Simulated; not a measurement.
# The cost of calculations on BAsH3O

BAsH3O (SMILES O[B][AsH2]) has 6 atoms, and is taken here as neutral and with spin multiplicity 2. A geometry optimisation at the B3LYP/def2-SVP level (75 basis functions) finished in 34 s, on 2 threads of an Intel Xeon Platinum 8488C (Sapphire Rapids).

Neighbour distances at the start: B–As 2.06 Å, B–O 1.30 Å, As–H 1.50 to 1.51 Å, O–H 0.97 Å. Geometry optimisations, run with an electronic-structure code. Settings: def2-SVP (75 functions); unrestricted.

| Method | Energy (hartree) | Dipole (D) | Wall time | Hardware |
| --- | --- | --- | --- | --- |
| HF | −2335.12019 | 1.89 | 31 s | 1 thread, Arm Neoverse V1 |
| B3LYP | −2337.41413 | 2.10 | 34 s | 2 threads, Intel Xeon Platinum 8488C (Sapphire Rapids) |

No ratio is drawn from the two times, since the runs differ in hardware and settings.

The B3LYP run was launched with `dft run input.yaml --threads 2 --pin off --max-ram 3072MiB --backend cpu --events-out ev --progress --plain --runs-dir out`.

Times are wall-clock times, each measured once on a host shared with other jobs, which makes it rough. The program was a development build of December 2026, and later builds may differ in speed. Unless noted, its times include a search for a lower state from other starts. Results belong to these settings; their convergence is not shown here.
